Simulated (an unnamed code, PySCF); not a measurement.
What CCSD(T) cost for C4H9ClO

C4H9ClO (SMILES COC(C)CCl) has 15 atoms, and is taken here as neutral and with spin multiplicity 1. A run at the CCSD(T)/def2-SVP level (133 basis functions) needed 39 s in the unnamed code, on 2 threads of an Intel Xeon at 2.7 GHz.

Neighbour distances: C–Cl 1.77 Å, C–O 1.41 to 1.42 Å, C–C 1.53 Å, C–H 1.09 to 1.10 Å. NMR calculations, computed with PySCF 2.14.0 (with in-house routines). Settings: density fitting. Hardware for each run: 1 thread of an Arm Neoverse V1.

Method  Basis                        Mean C shielding (ppm)  Mean H shielding (ppm)  HOMO–LUMO gap (eV)  Notes
KT2     Sadlej pVTZ (233 functions)  146.2                   28.81                   5.57                continuum solvent, acetone
PBE0    6-31G (76 functions)         151.7                   30.13                   8.56                continuum solvent, chloroform

Another geometry was used too. Neighbour distances: C–Cl 1.80 Å, C–O 1.40 to 1.42 Å, C–C 1.52 Å, C–H 1.10 to 1.11 Å. Single points, computed with the unnamed code. Hardware for each run: 2 threads of an Intel Xeon at 2.7 GHz.

Method   Basis                       Energy (hartree)  Correlation energy (hartree)  Wall time  Notes
MP2      def2-TZVPP (323 functions)  −692.28988        −1.12581                      21 s       10 frozen orbitals
CCSD(T)  def2-SVP (133 functions)    −691.72932        −0.98701                      39 s       10 frozen orbitals

No cost ratio is given, since the runs differ in settings.

Neighbour distances: C–Cl 1.77 Å, C–O 1.41 to 1.42 Å, C–C 1.53 Å, C–H 1.09 to 1.10 Å. Single point, run with the unnamed code. Settings: def2-SVP (133 functions); no search from other starts. r²SCAN-D4 took 1.4 s on 4 threads of an Arm Neoverse V1. Result: energy −692.76887 hartree.

The CCSD(T)/def2-SVP run was launched with:
    dft run input.yaml --threads 2 --pin off --max-ram 5220MiB --events-out events.jsonl --progress --plain --runs-dir runs

Times are wall-clock times, each measured once on a host shared with other jobs, which makes it rough. The times of the unnamed code are those of a development build of December 2026. Unless noted, its times include a search for a lower state from other starts. Results belong to these settings; their convergence is not shown here.
